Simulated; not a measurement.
What PBE and CCSD(T) cost for BH4OF

BH4OF has 7 atoms, and is taken here as neutral and with spin multiplicity 1. A run at the CCSD(T)/def2-TZVPP level (149 basis functions) took 7.0 s, on 2 threads of an Intel Xeon 6975P-C (Granite Rapids). Every run below took under ten seconds.

Neighbour distances: B–F 1.38 Å, B–O 1.72 Å, O–H 0.97 Å, B–H 1.21 Å. Single points, computed with an electronic-structure code. Each run used 2 threads of an Intel Xeon 6975P-C (Granite Rapids).

Method     Basis                       Energy (hartree)  Correlation energy (hartree)  HOMO–LUMO gap (eV)  Wall time  Notes
LDA        def2-TZVPP (149 functions)  −200.96381        –                             –                   0.40 s
PBE-D4     def2-TZVPP (149 functions)  −202.23178        –                             –                   0.65 s
B97M-V     def2-TZVPP (149 functions)  −202.40308        –                             –                   2.3 s
r²SCAN-D4  def2-TZVPP (149 functions)  −202.35752        –                             –                   1.0 s
B3LYP-D4   def2-TZVPP (149 functions)  −202.47117        –                             –                   0.80 s
PBE0-D4    def2-TZVPP (149 functions)  −202.24142        –                             7.75                0.90 s
ωB97M-V    def2-TZVPP (149 functions)  −202.38505        –                             –                   2.2 s
PBE-QIDH   def2-TZVPP (149 functions)  −202.21844        –                             –                   1.6 s      3 frozen orbitals
MP2        def2-QZVPP (291 functions)  −202.13632        −0.68042                      –                   5.5 s      3 frozen orbitals
RPA@PBE    def2-TZVPP (149 functions)  −202.40543        −0.99295                      –                   1.5 s      3 frozen orbitals
CCSD(T)    def2-TZVPP (149 functions)  −202.11226        −0.66574                      –                   7.0 s      3 frozen orbitals

With matching settings and hardware, PBE-QIDH/def2-TZVPP took about 0.69 times as long as B97M-V/def2-TZVPP, RPA@PBE/def2-TZVPP about 0.66 times and CCSD(T)/def2-TZVPP about 3.1 times. A ratio under one can come from fewer iterations or a quieter host. No ratio to B97M-V/def2-TZVPP is drawn for B3LYP-D4/def2-TZVPP, PBE0-D4/def2-TZVPP or MP2/def2-QZVPP, because of different settings or a very short run.

The CCSD(T)/def2-TZVPP run was launched with:
    dft run in.yaml --threads 2 --pin off --events-out ev --progress --plain --max-ram 4352MiB

Each time is the wall time of a single run on a shared host, where other jobs can slow it. The times of the program are those of a development build of December 2026. Unless noted, its times include a search for a lower state from other starts. The results hold for the settings shown, and need not be converged.
